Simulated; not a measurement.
# Si3H7SCl at 3 levels of theory: results, times and hardware

Si3H7SCl (SMILES [SiH3][SiH](S)[SiH2]Cl) has 12 atoms, and is taken here as neutral and with spin multiplicity 1. A run at the CCSD(T)/def2-SVP level (125 basis functions) took 9.3 s, on 2 threads of an Intel Xeon 6975P-C (Granite Rapids). Every run below took under a minute.

Neighbour distances include: Si–Cl 2.08 Å, Si–S 2.16 Å, Si–Si 2.34 Å, S–H 1.35 Å. Single points, run with an electronic-structure code. Hardware for each run: 2 threads of an Intel Xeon 6975P-C (Granite Rapids).

| Method | Basis | Energy (hartree) | Correlation energy (hartree) | Wall time | Notes |
| --- | --- | --- | --- | --- | --- |
| MP2 | def2-TZVPP (308 functions) | −1728.77855 | −0.73865 | 10 s | 25 frozen orbitals |
| CCSD(T) | def2-SVP (125 functions) | −1728.09271 | −0.66092 | 9.3 s | 25 frozen orbitals |

No cost ratio is given, since the runs differ in settings.

Another geometry was used too. Neighbour distances include: Si–Cl 2.04 Å, Si–S 2.18 Å, Si–Si 2.32 to 2.34 Å, S–H 1.32 Å. Single point, run with an electronic-structure code. Settings: def2-SVP (125 functions); no search from other starts. r²SCAN-D4 took 2.1 s on 2 threads of an Intel Xeon 6975P-C (Granite Rapids). Result: energy −1730.46478 hartree, HOMO–LUMO gap 4.54 eV.

The CCSD(T)/def2-SVP run was launched with `dft run input.yaml --threads 2 --pin off --max-ram 5220MiB --events-out events.jsonl --progress --plain --runs-dir runs`.

Times are wall-clock times, each measured once on a shared host, where other jobs can slow it. The program was a development build of December 2026, and later builds may differ in speed. Unless noted, its times include a search for a lower state from other starts. The results hold for the settings shown, and need not be converged.
